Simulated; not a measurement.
# C3H9NOSi: results and run times by method

C3H9NOSi (SMILES CC(C)O[Si]N) has 15 atoms, and is taken here as neutral and with spin multiplicity 3, which need not be its ground state. A run at the ωB97X-V/def2-TZVPP level (323 basis functions) finished in 33 s, on 4 threads of an Arm Neoverse V1. Every run below took under a minute.

Neighbour distances include: Si–O 1.66 Å, Si–N 1.71 Å, C–O 1.42 Å, C–C 1.51 Å. Single point, run with an electronic-structure code. Settings: STO-3G (43 functions); restricted open-shell. ωB97M-V took 6.0 s on 4 threads of an Arm Neoverse V1. Result: energy −532.51270 hartree.

Another geometry was used too. Neighbour distances include: Si–O 1.75 Å, Si–N 1.63 Å, C–O 1.40 Å, C–C 1.57 to 1.60 Å. The geometry need not be a minimum. Single point with forces, run with an electronic-structure code. Settings: def2-TZVPP (323 functions); restricted open-shell. ωB97X-V took 33 s on 4 threads of an Arm Neoverse V1. Result: energy −538.98113 hartree, dipole 0.89 D.

The ωB97X-V/def2-TZVPP run was launched with `dft run in.yaml --threads 4 --pin off --events-out ev --progress --plain --max-ram 11315MiB`.

Each time is the wall time of a single run on a shared host, where other jobs can slow it. The times of the program are those of a development build of December 2026. Unless noted, its times include a search for a lower state from other starts. Results belong to these settings; their convergence is not shown here.
